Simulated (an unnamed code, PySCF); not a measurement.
# How long does CCSD(T) take for C2H8OSSi?

C2H8OSSi (SMILES CSCO[SiH3]) has 13 atoms, and is taken here as neutral and with spin multiplicity 1. A run at the CCSD(T)/def2-TZVPP level (289 basis functions) finished in 2.9 min in the unnamed code, on 4 threads of an Intel Xeon Platinum 8488C (Sapphire Rapids).

Neighbour distances include: C–S 1.79 to 1.80 Å, Si–O 1.65 Å, C–O 1.41 Å, Si–H 1.48 to 1.49 Å. Single points, computed with the unnamed code. Each run used 4 threads of an Intel Xeon Platinum 8488C (Sapphire Rapids).

| Method | Basis | Energy (hartree) | Correlation energy (hartree) | HOMO–LUMO gap (eV) | Dipole (D) | Wall time | Notes |
| --- | --- | --- | --- | --- | --- | --- | --- |
| BLYP-D4 | def2-TZVPP (289 functions) | −843.99073 | – | 4.70 | – | 1.9 s |  |
| revPBE-D4 | def2-TZVPP (289 functions) | −843.88311 | – | 4.78 | – | 1.9 s |  |
| B97M-V | def2-TZVPP (289 functions) | −843.84099 | – | 5.21 | – | 6.5 s |  |
| r²SCAN-D4 | def2-TZVPP (289 functions) | −843.89869 | – | 5.37 | 1.53 | 3.8 s | also forces |
| HF | def2-TZVPP (289 functions) | −841.82997 | – | – | 1.74 | 4.1 s | also forces |
| HSE06-D4 | def2-TZVPP (289 functions) | −843.58086 | – | 6.00 | – | 3.5 s |  |
| PBE0-D4 | def2-TZVPP (289 functions) | −843.60408 | – | 6.77 | – | 3.4 s |  |
| r²SCAN0-D4 | def2-TZVPP (289 functions) | −843.87386 | – | 7.19 | – | 4.2 s |  |
| B2PLYP | def2-TZVPP (289 functions) | −843.66420 | – | – | – | 5.5 s | 13 frozen orbitals |
| MP2 | def2-QZVPP (551 functions) | −842.81447 | −0.95558 | – | – | 29 s | 13 frozen orbitals |
| RPA@PBE | def2-TZVPP (289 functions) | −843.27129 | −1.50671 | – | – | 7.5 s | 13 frozen orbitals |
| CCSD(T) | def2-TZVPP (289 functions) | −842.81491 | −0.98442 | – | – | 2.9 min | 13 frozen orbitals |

On like hardware and at like settings, B2PLYP/def2-TZVPP took about 2.9 times as long as BLYP-D4/def2-TZVPP, RPA@PBE/def2-TZVPP about 4.0 times and CCSD(T)/def2-TZVPP about 92 times. No ratio to BLYP-D4/def2-TZVPP is drawn for r²SCAN-D4/def2-TZVPP or MP2/def2-QZVPP, since the runs differ in settings.

Another geometry was used too. Neighbour distances include: C–S 1.80 Å, Si–O 1.67 Å, C–O 1.40 Å, Si–H 1.49 to 1.50 Å. NMR calculations, run with PySCF 2.14.0 (with in-house routines). Settings: pcSseg-1 (139 functions); density fitting. Each run used 1 thread of an Arm Neoverse V1.

| Method | Mean C shielding (ppm) | Mean H shielding (ppm) | HOMO–LUMO gap (eV) |
| --- | --- | --- | --- |
| PBE | 132.2 | 27.36 | 4.80 |
| PBE0 | 139.2 | 27.57 | 6.91 |

The CCSD(T)/def2-TZVPP run was launched with `dft run in.yaml --threads 4 --pin off --events-out ev --progress --plain --max-ram 10444MiB`.

Times are wall-clock times, each measured once on a host shared with other jobs, which makes it rough. The unnamed code was a development build of December 2026, and later builds may differ in speed. Unless noted, its times include a search for a lower state from other starts. The results hold for the settings shown, and need not be converged.
